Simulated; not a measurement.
# How long does r²SCAN take for Ru2S3?

The system is a crystal of composition Ru2S3. A run at the r²SCAN level (5 atoms, 12×12×4 k mesh) took 35 s, on 1 thread of an Arm Neoverse V1. Every run below took under five minutes.

Cell: 5 atoms, space group P-6m2, edges of 3.564, 3.564 and 7.437 Å, angles of 90°, 90° and 120°, 16.36 Å³ per atom. Single points with forces and stress, run with an electronic-structure code. Settings: a 12×12×4 k mesh; no spin polarisation. Each run used 1 thread of an Arm Neoverse V1.

| Method | Basis | Gap (eV) | Pressure (GPa) | Largest force (eV/Å) | Wall time | Notes |
| --- | --- | --- | --- | --- | --- | --- |
| PBE | PAW, 420 eV | none | 0.0 | 0.002 | 1.7 min | also bands on a path, DOS, Bader charges, populations and fields on a grid |
| r²SCAN | PAW, 500 eV | none | −1.8 | 0.151 | 35 s |  |

No cost ratio is given, since the runs differ in settings.

The r²SCAN run was launched with `dft run input.yaml --threads 1 --pin off --max-ram 2560MiB --backend cpu --events-out ev --progress --plain --runs-dir out`.

Each time is the wall time of a single run on a host shared with other jobs, which makes it rough. The times of the program are those of a development build of December 2026. The results hold for the settings shown, and need not be converged.
